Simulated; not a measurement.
# C2H3F2: results and run times by method

C2H3F2 has 7 atoms, and is taken here with a charge of +1 and with spin multiplicity 1. A run at the CCSD(T)/def2-TZVPP level (166 basis functions) took 45 s, on 2 threads of an Arm Neoverse V1. Every run below took under a minute.

Neighbour distances: C–F 1.20 to 1.50 Å, C–H 1.09 Å. No bond of normal length joins CH3F and CF, which come within 1.70 Å. Single points, run with an electronic-structure code. Settings: def2-TZVPP (166 functions). Each one ran with 2 threads of an Arm Neoverse V1.

| Method | Energy (hartree) | Correlation energy (hartree) | HOMO–LUMO gap (eV) | Wall time | Notes |
| --- | --- | --- | --- | --- | --- |
| PBE-D4 | −277.06311 | – | – | 1.4 s |  |
| r²SCAN-D4 | −277.21982 | – | – | 3.0 s |  |
| B3LYP-D4 | −277.35767 | – | – | 1.9 s |  |
| PBE0-D4 | −277.06054 | – | 7.01 | 1.9 s |  |
| ωB97M-V | −277.27014 | – | – | 6.0 s |  |
| CCSD(T) | −276.88504 | −0.84652 | – | 45 s | 4 frozen orbitals |

On like hardware and at like settings, r²SCAN-D4 took about 2.1 times as long as PBE-D4, ωB97M-V about 4.3 times and CCSD(T) about 32 times.

The CCSD(T) run was launched with `dft run in.yaml --threads 2 --pin off --events-out ev --progress --plain --max-ram 4352MiB`.

Times are wall-clock times, each measured once on a shared host, where other jobs can slow it. The program was a development build of December 2026, and later builds may differ in speed. Unless noted, its times include a search for a lower state from other starts. Results belong to these settings; their convergence is not shown here.
